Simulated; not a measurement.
# Ag2CO3 at 2 levels of theory: results, times and hardware

The system is a crystal of composition Ag2CO3. A run at the r²SCAN level (18 atoms, 3×3×7 k mesh) took 1.7 min, on 1 thread of an Arm Neoverse V1. Every run below took under five minutes.

Cell: 18 atoms, space group P-6, edges of 9.160, 9.160 and 3.408 Å, angles of 90°, 90° and 120°, 13.76 Å³ per atom. Single points with forces, stress, populations and field gradients, computed with an electronic-structure code. Settings: a 3×3×7 k mesh; no spin polarisation. Hardware for each run: 1 thread of an Arm Neoverse V1.
- PBE (plane waves to 420 eV with PAW): 53 s; gap 0.45 eV, pressure −0.6 GPa, largest force 0.333 eV/Å
- r²SCAN (plane waves to 500 eV with PAW): 1.7 min; gap 0.77 eV, pressure −4.8 GPa, largest force 0.765 eV/Å

No cost ratio is given, since the runs differ in settings.

The r²SCAN run was launched with `dft run input.yaml --threads 1 --pin off --max-ram 2560MiB --backend cpu --events-out ev --progress --plain --runs-dir out`.

Each time is the wall time of a single run on a host shared with other jobs, which makes it rough. The times of the program are those of a development build of December 2026. Gaps are read on the k mesh, which can miss the band edges. Results belong to these settings; their convergence is not shown here.
